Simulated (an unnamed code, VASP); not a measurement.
# What r²SCAN cost for RbN3Te2

The system is a crystal of composition RbN3Te2. A relaxation of cell and atoms at the r²SCAN+rVV10 level (6 atoms, 6×6×8 k mesh) finished in 47 s in the unnamed code, on 2 threads of an Arm Neoverse V2.

Starting cell: 6 atoms, space group P6/mmm, edges of 6.011, 6.011 and 3.105 Å, angles of 90°, 90° and 120°, 16.19 Å³ per atom. Relaxation of cell and atoms, computed with the unnamed code. Settings: plane waves to 500 eV with PAW; a 6×6×8 k mesh; no spin polarisation. r²SCAN+rVV10 took 47 s on 2 threads of an Arm Neoverse V2. Result: relaxed volume 16.36 Å³/atom, no gap.

The cell is the same as at the start above. Single point with forces and stress, run with VASP 6.6.1. Settings: plane waves to 600 eV with PAW (N, Rb_sv, Te); a 6×6×6 k mesh; no spin polarisation; PBEsol. Result: no gap, pressure −0.2 GPa.

The r²SCAN+rVV10 run was launched with `dft run input.yaml --threads 2 --pin off --max-ram 2211MiB --backend cpu --events-out ev --progress --plain --runs-dir out`.

Times are wall-clock times, each measured once on a shared host, where other jobs can slow it. The times of the unnamed code are those of a development build of December 2026. The results hold for the settings shown, and need not be converged.
